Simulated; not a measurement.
CH5KSSn at 2 levels of theory: results, times and hardware

CH5KSSn has 9 atoms, and is taken here as neutral and with spin multiplicity 1. A run at the r²SCAN-D4/def2-SVP level (107 basis functions) took 6.3 s, on 2 threads of an Intel Xeon at 2.5 GHz (Skylake/Cascade Lake). Every run below took under ten seconds.

Neighbour distances include: K–Sn 3.26 Å, Sn–S 2.45 Å, C–S 1.82 Å, K–H 2.06 to 2.07 Å. Single points, computed with an electronic-structure code. Hardware for each run: 2 threads of an Intel Xeon at 2.5 GHz (Skylake/Cascade Lake).

Method     Basis                     Energy (hartree)  Wall time  Notes
r²SCAN-D4  def2-SVP (107 functions)  −1253.27987       6.3 s      no search from other starts; core potential
HF         STO-3G (59 functions)     −6989.78656       2.6 s

No cost ratio is given, since the runs differ in settings.

The r²SCAN-D4/def2-SVP run was launched with:
    dft run input.yaml --threads 2 --pin off --max-ram 4350MiB --events-out events.jsonl --progress --plain --runs-dir runs

Times are wall-clock times, each measured once on a host shared with other jobs, which makes it rough. The times of the program are those of a development build of December 2026. Unless noted, its times include a search for a lower state from other starts. Results belong to these settings; their convergence is not shown here.
